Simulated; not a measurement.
The cost of calculations on C4H3B

C4H3B has 8 atoms, and is taken here as neutral and with spin multiplicity 1. A run at the CCSD(T)/def2-TZVPP level (197 basis functions) needed 69 s, on 2 threads of an Arm Neoverse V1.

Neighbour distances: C–C 1.34 to 1.50 Å, B–C 1.43 to 1.81 Å, C–H 1.08 Å. Single points, run with an electronic-structure code. Settings: def2-TZVPP (197 functions). Each run used 2 threads of an Arm Neoverse V1.

Method     Energy (hartree)  Correlation energy (hartree)  HOMO–LUMO gap (eV)  Wall time  Notes
PBE-D4     −178.65381        –                             –                   2.2 s
r²SCAN-D4  −178.77587        –                             –                   4.6 s
B3LYP-D4   −178.89753        –                             –                   2.5 s
PBE0-D4    −178.65937        –                             3.48                2.7 s
ωB97M-V    −178.80680        –                             –                   9.5 s
CCSD(T)    −178.46873        −0.77777                      –                   69 s       5 frozen orbitals

On like hardware and at like settings, r²SCAN-D4 took about 2.1 times as long as PBE-D4, ωB97M-V about 4.3 times and CCSD(T) about 31 times.

The CCSD(T) run was launched with:
    dft run in.yaml --threads 2 --pin off --events-out ev --progress --plain --max-ram 4352MiB

Times are wall-clock times, each measured once on a shared host, where other jobs can slow it. The program was a development build of December 2026, and later builds may differ in speed. Unless noted, its times include a search for a lower state from other starts. The results hold for the settings shown, and need not be converged.
